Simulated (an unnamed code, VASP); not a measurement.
# The cost of calculations on MgSiH12O6F6

The system is a periodic cell of composition MgSiH12O6F6. A run at the r²SCAN level (52 atoms, 3×3×3 k mesh) finished in 5.4 min in VASP, on one NVIDIA H100 GPU and 4 MPI ranks on an AMD EPYC 7R13 (Zen 3).

Starting cell: 52 atoms, space group P2_1/c, edges of 6.790, 9.495 and 8.444 Å, angles of 90°, 99.8° and 90°, 10.32 Å³ per atom. Relaxation of the atoms, run with the unnamed code. Further output: populations, fields on a grid and field gradients. Settings: plane waves to 420 eV with PAW; a 3×3×3 k mesh; no spin polarisation. PBE result: gap 5.71 eV.

Cell: 52 atoms, space group P2_1/c, edges of 6.790, 9.495 and 8.444 Å, angles of 90°, 99.8° and 90°, 10.32 Å³ per atom. Single point with forces, stress and field gradients, computed with VASP 6.6.1. Settings: plane waves to 580 eV with PAW (F, H, Mg, O, Si); a 3×3×3 k mesh; no spin polarisation. r²SCAN took 5.4 min on one NVIDIA H100 GPU and 4 MPI ranks on an AMD EPYC 7R13 (Zen 3). Result: gap 6.35 eV, pressure −3.7 GPa, largest force 0.377 eV/Å.

The time of r²SCAN includes a first step with PBE, which took 2.5 min. A busy host probably lengthened the run of r²SCAN.

Each step of the r²SCAN run was launched with `mpirun -np 4 vasp_std > vasp.out`.

Each time is the wall time of a single run on a shared host, where other jobs can slow it. Other jobs may have used the GPU too. The unnamed code was a development build of December 2026. Gaps are read on the k mesh, which can miss the band edges. The results hold for the settings shown, and need not be converged.
